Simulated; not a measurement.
# TaMo: results and run times by method

The system is a crystal of composition TaMo. A relaxation of cell and atoms at the r²SCAN level (4 atoms, 12×12×12 k mesh) took 94 s, on 1 thread of an Arm Neoverse V2. Every run below took under five minutes.

Starting cell: 4 atoms, space group Fd-3m, edges of 4.564 Å, angles of 60°, 16.81 Å³ per atom. Relaxation of cell and atoms, run with an electronic-structure code. Settings: plane waves to 500 eV with PAW; a 12×12×12 k mesh; no spin polarisation. r²SCAN took 94 s on 1 thread of an Arm Neoverse V2. Result: relaxed volume 16.65 Å³/atom, no gap.

Starting cell: 4 atoms, space group Fd-3m, edges of 4.533 Å, angles of 60°, 16.46 Å³ per atom. Relaxation of cell and atoms, run with an electronic-structure code. Further output: fields on a grid. Settings: plane waves to 420 eV with PAW; a 12×12×12 k mesh; no spin polarisation. PBEsol took 67 s on 1 thread of an Intel Xeon at 2.5 GHz (Skylake/Cascade Lake). Result: relaxed volume 16.33 Å³/atom, no gap.

The r²SCAN run was launched with `dft run input.yaml --threads 1 --pin off --max-ram 2560MiB --backend cpu --events-out ev --progress --plain --runs-dir out`.

Each time is the wall time of a single run on a shared host, where other jobs can slow it. The program was a development build of December 2026, and later builds may differ in speed. Results belong to these settings; their convergence is not shown here.
